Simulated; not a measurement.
# Timings for C2H2LiP: PBE0 and CCSD(T)

C2H2LiP has 6 atoms, and is taken here as neutral and with spin multiplicity 1. A run at the CCSD(T)/def2-TZVPP level (151 basis functions) finished in 17 s, on 2 threads of an Arm Neoverse V1. Every run below took under a minute.

Neighbour distances include: C–P 1.60 Å, Li–P 2.42 Å, C–C 1.35 Å, Li–C 1.97 to 2.24 Å. Single points, computed with an electronic-structure code. Hardware for each run: 2 threads of an Arm Neoverse V1.

| Method | Basis | Energy (hartree) | Correlation energy (hartree) | HOMO–LUMO gap (eV) | Dipole (D) | Wall time | Notes |
| --- | --- | --- | --- | --- | --- | --- | --- |
| PBE0 | def2-TZVPD (152 functions) | −426.05148 | – | 4.03 | 5.02 | 2.8 s | also forces |
| CCSD(T) | def2-TZVPP (151 functions) | −425.64684 | −0.56147 | – | – | 17 s | 7 frozen orbitals |

No ratio is drawn from the two times, since the runs differ in settings.

The CCSD(T)/def2-TZVPP run was launched with `dft run input.yaml --threads 2 --pin off --max-ram 4350MiB --events-out events.jsonl --progress --plain --runs-dir runs`.

Each time is the wall time of a single run on a host shared with other jobs, which makes it rough. The program was a development build of December 2026, and later builds may differ in speed. Unless noted, its times include a search for a lower state from other starts. Results belong to these settings; their convergence is not shown here.
